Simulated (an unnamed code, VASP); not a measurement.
# The cost of calculations on In7Ga9P16

The system is a periodic cell of composition In7Ga9P16. A run at the HSE06 level (64 atoms, 1×1×1 k mesh) took 60 s in the unnamed code, on one NVIDIA H100 GPU and 4 threads of an AMD EPYC 7R13 (Zen 3).

Cell: 64 atoms, space group P1, edges of 11.259 Å, angles of 90°, 22.30 Å³ per atom. Single point with forces, populations and analysis of states, run with the unnamed code. Settings: plane waves to 420 eV with PAW; a 1×1×1 k mesh; no spin polarisation. HSE06 took 60 s on one NVIDIA H100 GPU and 4 threads of an AMD EPYC 7R13 (Zen 3). Result: gap 1.99 eV, largest force 0.130 eV/Å.

The cell is the same as above. Single point with forces, stress and fields on a grid, computed with VASP 6.6.1. Settings: plane waves to 500 eV with PAW (Ga_d, In_d, P); a 1×1×1 shifted k mesh; no spin polarisation; symmetry off; PBEsol. Result: gap 1.63 eV, pressure 0.0 GPa, largest force 0.032 eV/Å.

The HSE06 run was launched with `dft run in.yaml --threads 4 --pin off --max-ram 61750MiB --runs-dir r --events-out ev --progress --plain --backend cuda --devices 0, --max-vram 37GiB`.

Times are wall-clock times, each measured once on a host shared with other jobs, which makes it rough. Other jobs may have used the GPU too. The unnamed code was a development build of December 2026, and later builds may differ in speed. Gaps are read on the k mesh, which can miss the band edges. Results belong to these settings; their convergence is not shown here.
